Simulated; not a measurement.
C5H6N2Si at 2 levels of theory: results, times and hardware

C5H6N2Si (SMILES C#Cc1cc([SiH3])[nH]n1) has 14 atoms, and is taken here as neutral and with spin multiplicity 1. A run at the r²SCAN-D4/def2-SVP level (146 basis functions) took 6.6 s, on 2 threads of an Intel Xeon at 2.5 GHz (Skylake/Cascade Lake). Every run below took under ten seconds.

Neighbour distances include: Si–C 1.87 Å, N–N 1.32 Å, C–N 1.33 to 1.36 Å, C–C 1.20 to 1.41 Å. Single points, computed with an electronic-structure code. Each one ran with 2 threads of an Intel Xeon at 2.5 GHz (Skylake/Cascade Lake).

Method     Basis                     Energy (hartree)  HOMO–LUMO gap (eV)  Wall time  Notes
r²SCAN-D4  def2-SVP (146 functions)  −592.52951        4.94                6.6 s      no search from other starts
HF         STO-3G (50 functions)     −583.48999        –                   0.89 s

No cost ratio is given, since the runs differ in settings.

The r²SCAN-D4/def2-SVP run was launched with:
    dft run input.yaml --threads 2 --pin off --max-ram 5220MiB --events-out events.jsonl --progress --plain --runs-dir runs

Times are wall-clock times, each measured once on a shared host, where other jobs can slow it. The times of the program are those of a development build of December 2026. Unless noted, its times include a search for a lower state from other starts. Results belong to these settings; their convergence is not shown here.
